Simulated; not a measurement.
# CHLiOZn: results and run times by method

CHLiOZn has 5 atoms, and is taken here as neutral and with spin multiplicity 1. A run at the r²SCAN-D4/def2-SVP level (73 basis functions) took 3.6 s, on 1 thread of an Arm Neoverse N1. Every run below took under ten seconds.

Neighbour distances: Li–Zn 2.60 Å, C–O 1.14 Å, Li–C 2.22 Å, Li–H 1.42 Å. Single points, run with an electronic-structure code. Hardware for each run: 1 thread of an Arm Neoverse N1.

| Method | Basis | Energy (hartree) | Wall time | Notes |
| --- | --- | --- | --- | --- |
| r²SCAN-D4 | def2-SVP (73 functions) | −1900.31603 | 3.6 s | no search from other starts |
| HF | STO-3G (34 functions) | −1876.34920 | 1.1 s |  |

No ratio is drawn from the two times, since the runs differ in settings.

The r²SCAN-D4/def2-SVP run was launched with `dft run input.yaml --threads 1 --pin off --max-ram 2610MiB --events-out events.jsonl --progress --plain --runs-dir runs`.

Each time is the wall time of a single run on a host shared with other jobs, which makes it rough. The times of the program are those of a development build of December 2026. Unless noted, its times include a search for a lower state from other starts. The results hold for the settings shown, and need not be converged.
